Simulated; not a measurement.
# The cost of calculations on B65N63

The system is a supercell of composition B65N63 with a charge of +1 per cell. A run at the HSE06 level (128 atoms, 1×1×1 shifted k mesh) needed 82 s, on one NVIDIA H100 GPU and 4 threads of an AMD EPYC 7R13 (Zen 3), building on an earlier run. Every run below took under five minutes.

Cell: 128 atoms, edges of 9.953, 9.953 and 12.991 Å, angles of 90°, 90° and 120°, 8.71 Å³ per atom. Single points with forces, computed with an electronic-structure code. Settings: spin-polarised; total moment held. Hardware for each run: one NVIDIA H100 GPU and 4 threads of an AMD EPYC 7R13 (Zen 3).

| Method | Basis | k mesh | Gap (eV) | Largest force (eV/Å) | Net moment (μB) | Wall time | Notes |
| --- | --- | --- | --- | --- | --- | --- | --- |
| PBE | PAW (an earlier set), 420 eV | 2×2×2 shifted | 0.62 | 0.079 | 1.00 | 27 s | started from an earlier run; also populations, field gradients and analysis of states |
| r²SCAN | PAW (an earlier set), 500 eV | 1×1×1 shifted | 1.05 | 0.468 | 1.00 | 13 s |  |
| HSE06 | PAW (an earlier set), 420 eV | 1×1×1 shifted | 1.69 | 0.712 | 1.00 | 82 s | started from an earlier run; also populations, field gradients and analysis of states |

No ratio to PBE is drawn for r²SCAN or HSE06, since the runs differ in settings.

Times are wall-clock times, each measured once on a host shared with other jobs, which makes it rough. Other jobs may have used the GPU too. The times of the program are those of a development build of December 2026. With spin, its times can include a search for a lower state. Gaps lie between the cell's highest filled and lowest empty level on the k mesh. The 1×1×1 mesh is coarse, and a denser one would cost more. Results belong to these settings; their convergence is not shown here.
